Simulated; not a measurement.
# The cost of calculations on C4H6BClGe

C4H6BClGe (SMILES ClC1=CBC=[C]1[GeH3]) has 13 atoms, and is taken here as neutral and with spin multiplicity 1. A run at the r²SCAN-D4/def2-SVP level (150 basis functions) finished in 6.9 s, on 2 threads of an Intel Xeon at 2.5 GHz (Skylake/Cascade Lake). Every run below took under ten seconds.

Neighbour distances include: Ge–C 1.94 Å, C–Cl 1.70 Å, C–C 1.34 to 1.49 Å, B–C 1.56 to 1.58 Å. Single points, computed with an electronic-structure code. Each run used 2 threads of an Intel Xeon at 2.5 GHz (Skylake/Cascade Lake).
- r²SCAN-D4 (def2-SVP, 150 functions; no search from other starts): 6.9 s; energy −2717.33274 hartree, HOMO–LUMO gap 1.95 eV
- HF (STO-3G, 58 functions): 1.6 s; energy −2683.77284 hartree

No ratio is drawn from the two times, since the runs differ in settings.

The r²SCAN-D4/def2-SVP run was launched with `dft run input.yaml --threads 2 --pin off --max-ram 5220MiB --events-out events.jsonl --progress --plain --runs-dir runs`.

Each time is the wall time of a single run on a host shared with other jobs, which makes it rough. The program was a development build of December 2026, and later builds may differ in speed. Unless noted, its times include a search for a lower state from other starts. Results belong to these settings; their convergence is not shown here.
